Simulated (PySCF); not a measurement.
# What HCTH407 and PBE0 cost for C6H12N2

C6H12N2 (SMILES CCCN1CCC=N1) has 20 atoms, and is taken here as neutral and with spin multiplicity 1. An NMR calculation at the PBE0/pcSseg-1 level (196 basis functions) finished in 27 s in PySCF, on 1 thread of an Arm Neoverse V2. Every run below took under a minute.

Neighbour distances: N–N 1.35 Å, C–N 1.27 to 1.47 Å, C–C 1.51 to 1.54 Å, C–H 1.07 to 1.10 Å. NMR calculations with field gradients, run with PySCF 2.14.0 (with in-house routines). Settings: pcSseg-1 (196 functions); density fitting. Each run used 1 thread of an Arm Neoverse V2.

| Method | Mean C shielding (ppm) | Mean H shielding (ppm) | HOMO–LUMO gap (eV) | Wall time | Notes |
| --- | --- | --- | --- | --- | --- |
| HCTH407 | 129.8 | 29.10 | 4.06 | 41 s | also a triplet excitation |
| PBE0 | 133.0 | 29.18 | 6.20 | 27 s |  |

No cost ratio is given, since the runs differ in settings.

Each time is the wall time of a single run on a host shared with other jobs, which makes it rough. Results belong to these settings; their convergence is not shown here.
